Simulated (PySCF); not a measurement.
# C2H6MgSi at 2 levels of theory: results, times and hardware

C2H6MgSi has 10 atoms, and is taken here with a charge of +2 and with spin multiplicity 1. An NMR calculation at the PBE0/pcSseg-1 level (104 basis functions) finished in 4.4 s in PySCF, on 1 thread of an Arm Neoverse V2. Every run below took under ten seconds.

Neighbour distances include: Si–C 1.86 Å, Mg–C 2.14 Å, C–C 1.53 Å, Si–H 1.48 Å. NMR calculation, computed with PySCF 2.14.0 (with in-house routines). Settings: pcSseg-1 (104 functions); density fitting. PBE0 took 4.4 s on 1 thread of an Arm Neoverse V2. Result: mean C shielding 158.6 ppm, mean H shielding 26.37 ppm, HOMO–LUMO gap 4.39 eV.

The geometry is the same as above. Single point, run with PySCF 2.14.0 (with in-house routines). Settings: def2-TZVP (167 functions); density fitting. ωB97X-D3(BJ) took 4.6 s on 1 thread of an Arm Neoverse V2. Result: energy −568.80050 hartree, HOMO–LUMO gap 8.44 eV.

Times are wall-clock times, each measured once on a shared host, where other jobs can slow it. Results belong to these settings; their convergence is not shown here.
